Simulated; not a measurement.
# The cost of calculations on C4H12O4Sn

C4H12O4Sn has 21 atoms, and is taken here with a charge of −1 and with spin multiplicity 2. A run at the B3LYP-D4/def2-TZVP level (370 basis functions) took 31 s, on 4 threads of an Arm Neoverse V1, building on an earlier run. Every run below took under a minute.

Neighbour distances: Sn–O 2.00 Å, C–O 1.42 Å, C–H 1.11 to 1.12 Å. Single points, computed with an electronic-structure code. Settings: def2-TZVP (370 functions); unrestricted; no search from other starts; core potential. Each one ran with 4 threads of an Arm Neoverse V1.
- PBE-D4 (started from an earlier run): 13 s; energy −674.53785 hartree
- B3LYP-D4 (started from an earlier run): 31 s; energy −675.16911 hartree
- PBE0-D4: 33 s; energy −674.54996 hartree

No ratio to PBE-D4 is drawn for B3LYP-D4 or PBE0-D4, because of different settings or a start from an earlier run. The highest filled level lies above zero in at least one run, where the extra charge is then held only by the finite basis.

The B3LYP-D4 run was launched with `dft run in.yaml --threads 4 --pin off --events-out ev --progress --plain --max-ram 6963MiB`.

Each time is the wall time of a single run on a host shared with other jobs, which makes it rough. The program was a development build of December 2026, and later builds may differ in speed. The results hold for the settings shown, and need not be converged.
